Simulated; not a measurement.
# How long does HSE06 take for In64P63F?

The system is a supercell of composition In64P63F. A run at the HSE06 level (128 atoms, 1×1×1 shifted k mesh) finished in 99 s, on one NVIDIA H100 GPU and 4 threads of an AMD EPYC 7R13 (Zen 3), building on an earlier run. Every run below took under five minutes.

Cell: 128 atoms, edges of 16.711 Å, angles of 60°, 25.78 Å³ per atom. Single points with forces, computed with an electronic-structure code. Settings: no spin polarisation. Hardware for each run: one NVIDIA H100 GPU and 4 threads of an AMD EPYC 7R13 (Zen 3).

| Method | Basis | k mesh | Gap (eV) | Largest force (eV/Å) | Wall time | Notes |
| --- | --- | --- | --- | --- | --- | --- |
| PBE | PAW (an earlier set), 420 eV | 2×2×2 shifted | 1.12 | 0.178 | 47 s | started from an earlier run; also populations and analysis of states |
| r²SCAN | PAW (an earlier set), 500 eV | 2×2×2 shifted | 1.42 | 0.215 | 38 s |  |
| HSE06 | PAW (an earlier set), 420 eV | 1×1×1 shifted | 1.84 | 0.204 | 99 s | started from an earlier run; also populations and analysis of states |

No ratio to PBE is drawn for r²SCAN or HSE06, since the runs differ in settings.

Times are wall-clock times, each measured once on a host shared with other jobs, which makes it rough. Other jobs may have used the GPU too. The times of the program are those of a development build of December 2026. Gaps lie between the cell's highest filled and lowest empty level on the k mesh. Results belong to these settings; their convergence is not shown here.
